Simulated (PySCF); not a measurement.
# CH7CuGeNS: results and run times by method

CH7CuGeNS has 12 atoms, and is taken here with a charge of +1 and with spin multiplicity 1. A run at the PBE0-D3(BJ)/def2-TZVP level (234 basis functions) finished in 33 s in PySCF, on 1 thread of an Arm Neoverse N1. Every run below took under five minutes.

Neighbour distances include: Ge–S 2.38 Å, Cu–S 2.20 Å, Ge–C 1.98 Å, C–N 1.42 Å. Single points, run with PySCF 2.14.0 (with in-house routines). Settings: density fitting. Each run used 1 thread of an Arm Neoverse N1.
- BP86-D3(BJ) (def2-TZVP, 234 functions): 84 s; energy −4213.21530 hartree, HOMO–LUMO gap 1.26 eV
- PBE0-D3(BJ) (def2-TZVP, 234 functions): 33 s; energy −4211.87624 hartree, HOMO–LUMO gap 3.17 eV
- TPSSh-D3(BJ) (cc-pVDZ, 151 functions): 44 s; energy −4212.59595 hartree, HOMO–LUMO gap 2.12 eV

At the same numerical settings on the same kind of machine, PBE0-D3(BJ)/def2-TZVP took about 0.40 times as long as BP86-D3(BJ)/def2-TZVP. A ratio under one can come from fewer iterations or a quieter host. No ratio to BP86-D3(BJ)/def2-TZVP is drawn for TPSSh-D3(BJ)/cc-pVDZ, since the runs differ in settings.

Each time is the wall time of a single run on a shared host, where other jobs can slow it. The results hold for the settings shown, and need not be converged.
